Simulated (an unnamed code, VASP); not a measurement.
How long does r²SCAN take for InAs3N4?

The system is a crystal of composition InAs3N4. A relaxation of cell and atoms at the r²SCAN+rVV10 level (8 atoms, 8×8×8 k mesh) took 70 s in the unnamed code, on 4 threads of an Arm Neoverse V1.

Starting cell: 8 atoms, space group R-3m, edges of 10.652 Å, angles of 17.6°, 12.00 Å³ per atom. Relaxation of cell and atoms, run with the unnamed code. Settings: plane waves to 500 eV with PAW; an 8×8×8 k mesh; no spin polarisation. r²SCAN+rVV10 took 70 s on 4 threads of an Arm Neoverse V1. Result: relaxed volume 12.11 Å³/atom, gap 0.19 eV.

The cell is the same as at the start above. Single point with forces and stress, computed with VASP 6.6.1. Settings: plane waves to 600 eV with PAW (As, In_d, N); a 6×6×6 k mesh; no spin polarisation; PBEsol. Result: no gap, pressure 0.1 GPa, largest force 0.011 eV/Å.

The r²SCAN+rVV10 run was launched with:
    dft run input.yaml --threads 4 --pin off --max-ram 4608MiB --backend cpu --events-out ev --progress --plain --runs-dir out

Times are wall-clock times, each measured once on a shared host, where other jobs can slow it. The unnamed code was a development build of December 2026, and later builds may differ in speed. Gaps are read on the k mesh, which can miss the band edges. The results hold for the settings shown, and need not be converged.
